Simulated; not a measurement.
# Nb2H12O11: results and run times by method

Nb2H12O11 has 25 atoms, and is taken here with a charge of −1 and with spin multiplicity 2. A run at the PBE0-D4/def2-SVP level (276 basis functions) needed 30 s, on 4 threads of an Arm Neoverse V2. Every run below took under a minute.

Neighbour distances: Nb–O 1.87 to 2.36 Å, O–H 0.96 to 1.00 Å. No bond of normal length joins NbH5O5 and NbH7O6, which come within 1.65 Å. Single points, computed with an electronic-structure code. Settings: def2-SVP (276 functions); unrestricted; no search from other starts; core potential. Hardware for each run: 4 threads of an Arm Neoverse V2.

| Method | Energy (hartree) | Wall time | Notes |
| --- | --- | --- | --- |
| PBE-D4 | −947.73830 | 19 s | started from an earlier run |
| BHLYP-D4 | −947.86942 | 43 s | started from an earlier run |
| PBE0-D4 | −947.62127 | 30 s |  |

No ratio to PBE-D4 is drawn for BHLYP-D4 or PBE0-D4, because of different settings or a start from an earlier run. The highest filled level lies above zero in at least one run, where the extra charge is then held only by the finite basis.

The PBE0-D4 run was launched with `dft run in.yaml --threads 4 --pin off --events-out ev --progress --plain --max-ram 6963MiB`.

Times are wall-clock times, each measured once on a host shared with other jobs, which makes it rough. The program was a development build of December 2026, and later builds may differ in speed. The results hold for the settings shown, and need not be converged.
